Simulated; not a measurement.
# C4H6F4 at 11 levels of theory: results, times and hardware

C4H6F4 (SMILES FCC(F)C(F)CF) has 14 atoms, and is taken here as neutral and with spin multiplicity 1. A run at the CCSD(T)/def2-TZVPP level (332 basis functions) finished in 20 s, on one NVIDIA H100 GPU and 2 threads of an AMD EPYC 7R13 (Zen 3). Every run below took under a minute.

Neighbour distances: C–F 1.38 Å, C–C 1.51 Å, C–H 1.09 to 1.10 Å. Single points, computed with an electronic-structure code. Each run used one NVIDIA H100 GPU and 2 threads of an AMD EPYC 7R13 (Zen 3).

| Method | Basis | Energy (hartree) | Correlation energy (hartree) | HOMO–LUMO gap (eV) | Dipole (D) | Wall time | Notes |
| --- | --- | --- | --- | --- | --- | --- | --- |
| BLYP-D4 | def2-TZVPP (332 functions) | −555.54083 | – | 7.63 | – | 15 s |  |
| revPBE-D4 | def2-TZVPP (332 functions) | −555.47281 | – | 7.69 | – | 13 s |  |
| B97M-V | def2-TZVPP (332 functions) | −555.48756 | – | 8.45 | – | 14 s |  |
| r²SCAN-D4 | def2-TZVPP (332 functions) | −555.37479 | – | 8.68 | 1.64 | 18 s | also forces |
| HSE06-D4 | def2-TZVPP (332 functions) | −555.04497 | – | 9.52 | – | 13 s |  |
| LC-ωPBE | def2-TZVPP (332 functions) | −555.32096 | – | 15.18 | – | 13 s |  |
| PBE0-D4 | def2-TZVPP (332 functions) | −555.07058 | – | 10.30 | – | 15 s |  |
| B2PLYP | def2-TZVPP (332 functions) | −555.27525 | – | – | – | 13 s | 8 frozen orbitals |
| MP2 | def2-QZVPP (636 functions) | −554.76464 | −1.80025 | – | – | 20 s | 8 frozen orbitals |
| RPA@PBE | def2-TZVPP (332 functions) | −555.41867 | −2.57191 | – | – | 20 s | 8 frozen orbitals |
| CCSD(T) | def2-TZVPP (332 functions) | −554.69332 | −1.75296 | – | – | 20 s | 8 frozen orbitals |

No ratio to BLYP-D4/def2-TZVPP is drawn for the higher levels, because of different settings or a GPU on a shared host.

The CCSD(T)/def2-TZVPP run was launched with `dft run in.yaml --threads 2 --pin off --events-out ev --progress --plain --max-ram 32768MiB --backend cuda --devices 0, --max-vram 18GiB`.

Each time is the wall time of a single run on a host shared with other jobs, which makes it rough. Other jobs may have used the GPU too. The program was a development build of December 2026, and later builds may differ in speed. Unless noted, its times include a search for a lower state from other starts. The results hold for the settings shown, and need not be converged.
